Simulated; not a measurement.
# Timings for C3LiO: HF and r²SCAN

C3LiO (SMILES [C]#C[C+]1[Li-][O]1) has 5 atoms, and is taken here as neutral and with spin multiplicity 2. A run at the r²SCAN-D4/def2-SVP level (65 basis functions) took 3.9 s, on 1 thread of an Arm Neoverse V1. Every run below took under ten seconds.

Neighbour distances: C–O 1.24 Å, C–C 1.26 to 1.32 Å, Li–O 1.77 Å, Li–C 1.97 Å. Single points, run with an electronic-structure code. Settings: unrestricted. Hardware for each run: 1 thread of an Arm Neoverse V1.
- r²SCAN-D4 (def2-SVP, 65 functions; no search from other starts): 3.9 s; energy −196.65806 hartree
- HF (STO-3G, 25 functions): 0.54 s; energy −193.19086 hartree

No cost ratio is given, since the runs differ in settings.

The r²SCAN-D4/def2-SVP run was launched with `dft run input.yaml --threads 1 --pin off --max-ram 2610MiB --events-out events.jsonl --progress --plain --runs-dir runs`.

Times are wall-clock times, each measured once on a shared host, where other jobs can slow it. The program was a development build of December 2026, and later builds may differ in speed. Unless noted, its times include a search for a lower state from other starts. The results hold for the settings shown, and need not be converged.
